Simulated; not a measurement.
# Timings for Al2H4Br2: HF and r²SCAN

Al2H4Br2 has 8 atoms, and is taken here as neutral and with spin multiplicity 1. A run at the r²SCAN-D4/def2-SVP level (120 basis functions) needed 1.5 s, on 2 threads of an Intel Xeon 6975P-C (Granite Rapids).

Neighbour distances: Al–Br 2.27 Å, Al–Al 2.55 Å, Al–H 1.57 to 1.58 Å. No bond of normal length joins Al2H2Br2, H and H, which come within 0.93 Å. Single points, run with an electronic-structure code. Hardware for each run: 2 threads of an Intel Xeon 6975P-C (Granite Rapids).
- r²SCAN-D4 (def2-SVP, 120 functions; no search from other starts): 1.5 s; energy −5634.76041 hartree, HOMO–LUMO gap 2.65 eV
- HF (STO-3G, 58 functions): 0.22 s; energy −5569.69482 hartree

No cost ratio is given, since the runs differ in settings.

The r²SCAN-D4/def2-SVP run was launched with `dft run input.yaml --threads 2 --pin off --max-ram 5220MiB --events-out events.jsonl --progress --plain --runs-dir runs`.

Each time is the wall time of a single run on a host shared with other jobs, which makes it rough. The times of the program are those of a development build of December 2026. Unless noted, its times include a search for a lower state from other starts. The results hold for the settings shown, and need not be converged.
